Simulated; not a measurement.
C3H7F3OSi: results and run times by method

C3H7F3OSi (SMILES CCOC(F)[SiH](F)F) has 15 atoms, and is taken here as neutral and with spin multiplicity 1. A run at the CCSD(T)/def2-SVP level (151 basis functions) took 58 s, on 4 threads of an Arm Neoverse V1. Every run below took under a minute.

Neighbour distances include: Si–F 1.63 Å, Si–C 1.90 Å, C–F 1.41 Å, C–O 1.38 to 1.44 Å. Single points, run with an electronic-structure code. Hardware for each run: 4 threads of an Arm Neoverse V1.

Method   Basis                       Energy (hartree)  Correlation energy (hartree)  HOMO–LUMO gap (eV)  Dipole (D)  Wall time  Notes
PBE0     def2-SVPD (232 functions)   −781.83091        –                             9.05                2.81        7.8 s      also forces
MP2      def2-TZVPP (357 functions)  −781.75239        −1.61329                      –                   –           11 s       12 frozen orbitals
CCSD(T)  def2-SVP (151 functions)    −780.75765        −1.33461                      –                   –           58 s       12 frozen orbitals

No ratio to PBE0/def2-SVPD is drawn for MP2/def2-TZVPP or CCSD(T)/def2-SVP, since the runs differ in settings.

Another geometry was used too. Neighbour distances include: Si–F 1.60 Å, Si–C 1.91 Å, C–F 1.40 Å, C–O 1.37 to 1.43 Å. Single point, run with an electronic-structure code. Settings: def2-SVP (151 functions); no search from other starts. r²SCAN-D4 took 1.9 s on 4 threads of an Arm Neoverse V1. Result: energy −782.15236 hartree.

The CCSD(T)/def2-SVP run was launched with:
    dft run input.yaml --threads 4 --pin off --max-ram 7830MiB --events-out events.jsonl --progress --plain --runs-dir runs

Each time is the wall time of a single run on a host shared with other jobs, which makes it rough. The program was a development build of December 2026, and later builds may differ in speed. Unless noted, its times include a search for a lower state from other starts. Results belong to these settings; their convergence is not shown here.
